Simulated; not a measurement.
# CH6FGeNO at 4 levels of theory: results, times and hardware

CH6FGeNO (SMILES C[NH][GeH]([OH])[F]) has 11 atoms, and is taken here as neutral and with spin multiplicity 1. A run at the CCSD(T)/def2-SVP level (118 basis functions) finished in 58 s, on 2 threads of an AMD EPYC (Zen 3).

Neighbour distances include: Ge–F 1.74 Å, Ge–O 1.76 Å, Ge–N 1.80 Å, C–N 1.44 Å. Single points, computed with an electronic-structure code. Hardware for each run: 2 threads of an AMD EPYC (Zen 3).

| Method | Basis | Energy (hartree) | Correlation energy (hartree) | HOMO–LUMO gap (eV) | Dipole (D) | Wall time | Notes |
| --- | --- | --- | --- | --- | --- | --- | --- |
| PBE0 | def2-SVPD (172 functions) | −2347.61616 | – | 7.40 | 2.84 | 23 s | also forces |
| MP2 | def2-TZVPP (256 functions) | −2346.81364 | −1.13470 | – | – | 26 s | 13 frozen orbitals |
| CCSD(T) | def2-SVP (118 functions) | −2346.04095 | −0.96644 | – | – | 58 s | 13 frozen orbitals |

No ratio to PBE0/def2-SVPD is drawn for MP2/def2-TZVPP or CCSD(T)/def2-SVP, since the runs differ in settings.

Another geometry was used too. Neighbour distances include: Ge–F 1.75 Å, Ge–O 1.72 Å, Ge–N 1.81 Å, C–N 1.46 Å. Single point, computed with an electronic-structure code. Settings: def2-SVP (118 functions); no search from other starts. r²SCAN-D4 took 5.4 s on 2 threads of an AMD EPYC (Zen 3). Result: energy −2347.99074 hartree.

The CCSD(T)/def2-SVP run was launched with `dft run input.yaml --threads 2 --pin off --max-ram 4350MiB --events-out events.jsonl --progress --plain --runs-dir runs`.

Each time is the wall time of a single run on a shared host, where other jobs can slow it. The times of the program are those of a development build of December 2026. Unless noted, its times include a search for a lower state from other starts. Results belong to these settings; their convergence is not shown here.
